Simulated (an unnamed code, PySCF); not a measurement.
# What KT3 and PBE0 cost for C3H4N2

C3H4N2 (SMILES C=NCC#N) has 9 atoms, and is taken here as neutral and with spin multiplicity 1. An NMR calculation at the PBE0/pcSseg-1 level (105 basis functions) needed 5.6 s in PySCF, on 1 thread of an Arm Neoverse V1.

Neighbour distances: C–N 1.14 to 1.44 Å, C–C 1.45 Å, C–H 1.08 to 1.11 Å. NMR calculations, computed with PySCF 2.14.0 (with in-house routines). Settings: density fitting.

| Method | Basis | Mean C shielding (ppm) | Mean H shielding (ppm) | HOMO–LUMO gap (eV) | Wall time | Hardware | Notes |
| --- | --- | --- | --- | --- | --- | --- | --- |
| KT3 | pcSseg-1 (105 functions) | 82.6 | 25.87 | 4.66 | 6.4 s | 1 thread, Arm Neoverse V2 |  |
| PBE0 | pcSseg-1 (105 functions) | 75.7 | 25.70 | 7.05 | 5.6 s | 1 thread, Arm Neoverse V1 | also field gradients |
| ωB97X-D | def2-SVPD (132 functions) | 91.7 | 25.88 | 10.79 | 7.5 s | 1 thread, Arm Neoverse V1 |  |

No ratio to KT3/pcSseg-1 is drawn for PBE0/pcSseg-1 or ωB97X-D/def2-SVPD, since the runs differ in hardware and settings.

Neighbour distances: C–N 1.14 to 1.44 Å, C–C 1.45 Å, C–H 1.08 to 1.11 Å. Single point, run with the unnamed code. Settings: def2-SVP (90 functions); no search from other starts. r²SCAN-D4 result: energy −225.86315 hartree.

The r²SCAN-D4/def2-SVP run was launched with `dft run input.yaml --threads 4 --pin off --max-ram 8700MiB --events-out events.jsonl --progress --plain --runs-dir runs`.

Times are wall-clock times, each measured once on a shared host, where other jobs can slow it. The unnamed code was a development build of December 2026. The results hold for the settings shown, and need not be converged.
